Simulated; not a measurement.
# How long does HSE06 take for Cu2Br2?

The system is an interface cell of composition Cu2Br2. A run at the HSE06 level (4 atoms, 4×4×2 k mesh) took 7.8 s, on one NVIDIA H100 GPU and 2 threads of an AMD EPYC 7R13 (Zen 3). Every run below took under ten seconds.

Cell: 4 atoms, edges of 3.740, 3.740 and 6.042 Å, angles of 90°. Single points with forces, populations and analysis of states, run with an electronic-structure code. Settings: a 4×4×2 k mesh; no spin polarisation. Each run used one NVIDIA H100 GPU and 2 threads of an AMD EPYC 7R13 (Zen 3).

| Method | Basis | Gap (eV) | Wall time | Notes |
| --- | --- | --- | --- | --- |
| r²SCAN | PAW, 500 eV | 0.98 | 2.9 s |  |
| HSE06 | PAW, 420 eV | 2.21 | 7.8 s | also fields on a grid |

No cost ratio is given, since the runs differ in settings.

The HSE06 run was launched with `dft run in.yaml --threads 2 --pin off --max-ram 20900MiB --runs-dir r --events-out ev --progress --plain --backend cuda --devices 0, --max-vram 18GiB`.

Times are wall-clock times, each measured once on a shared host, where other jobs can slow it. Other jobs may have used the GPU too. The program was a development build of December 2026, and later builds may differ in speed. Gaps lie between the cell's highest filled and lowest empty level on the k mesh. The results hold for the settings shown, and need not be converged.
